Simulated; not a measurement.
# Timings for Hf32NO62: r²SCAN and HSE06

The system is a supercell of composition Hf32NO62 with a charge of +2 per cell. A run at the HSE06 level (95 atoms, 1×1×1 shifted k mesh) took 1.7 min, on one NVIDIA GB200 GPU and 8 threads of an Arm Neoverse V2.

Cell: 95 atoms, edges of 10.192, 10.353 and 10.541 Å, angles of 90°, 99.6° and 90°, 11.54 Å³ per atom. Single points with forces, populations and analysis of states, computed with an electronic-structure code. Settings: a 1×1×1 shifted k mesh; spin-polarised; symmetry off. Each run used one NVIDIA GB200 GPU and 8 threads of an Arm Neoverse V2.

| Method | Basis | Gap (eV) | Largest force (eV/Å) | Net moment (μB) | Wall time |
| --- | --- | --- | --- | --- | --- |
| r²SCAN | PAW, 500 eV | 1.96 | 0.271 | 1.00 | 9.4 s |
| HSE06 | PAW, 420 eV | 3.09 | 0.507 | 1.00 | 1.7 min |

No cost ratio is given, since the runs differ in settings.

The HSE06 run was launched with `dft run in.yaml --threads 8 --pin off --max-ram 118750MiB --runs-dir r --events-out ev --progress --plain --backend cuda --devices 0, --max-vram 170GiB`.

Each time is the wall time of a single run on a shared host, where other jobs can slow it. Other jobs may have used the GPU too. The times of the program are those of a development build of December 2026. With spin, its times can include a search for a lower state. Gaps lie between the cell's highest filled and lowest empty level on the k mesh. Results belong to these settings; their convergence is not shown here.
